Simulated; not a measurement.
# Timings for LiAlBH3O: PBE, CCSD(T) and more

LiAlBH3O has 7 atoms, and is taken here as neutral and with spin multiplicity 1. A run at the CCSD(T)/def2-TZVPP level (165 basis functions) finished in 18 s, on 2 threads of an Arm Neoverse V2.

Neighbour distances include: Al–B 2.15 Å, Li–Al 2.65 Å, B–O 1.37 Å, Al–H 1.62 Å. Single points, run with an electronic-structure code. Settings: def2-TZVPP (165 functions). Each run used 2 threads of an Arm Neoverse V2.

| Method | Energy (hartree) | Correlation energy (hartree) | HOMO–LUMO gap (eV) | Wall time | Notes |
| --- | --- | --- | --- | --- | --- |
| PBE-D4 | −351.58317 | – | – | 1.5 s |  |
| r²SCAN-D4 | −351.77385 | – | – | 3.1 s |  |
| B3LYP-D4 | −351.91046 | – | – | 1.9 s |  |
| PBE0-D4 | −351.61576 | – | 3.32 | 1.7 s |  |
| ωB97M-V | −351.79748 | – | – | 7.0 s |  |
| CCSD(T) | −351.21284 | −0.50795 | – | 18 s | 7 frozen orbitals |

On like hardware and at like settings, r²SCAN-D4 took about 2.0 times as long as PBE-D4, ωB97M-V about 4.7 times and CCSD(T) about 12 times.

The CCSD(T) run was launched with `dft run in.yaml --threads 2 --pin off --events-out ev --progress --plain --max-ram 4352MiB`.

Times are wall-clock times, each measured once on a shared host, where other jobs can slow it. The program was a development build of December 2026, and later builds may differ in speed. Unless noted, its times include a search for a lower state from other starts. The results hold for the settings shown, and need not be converged.
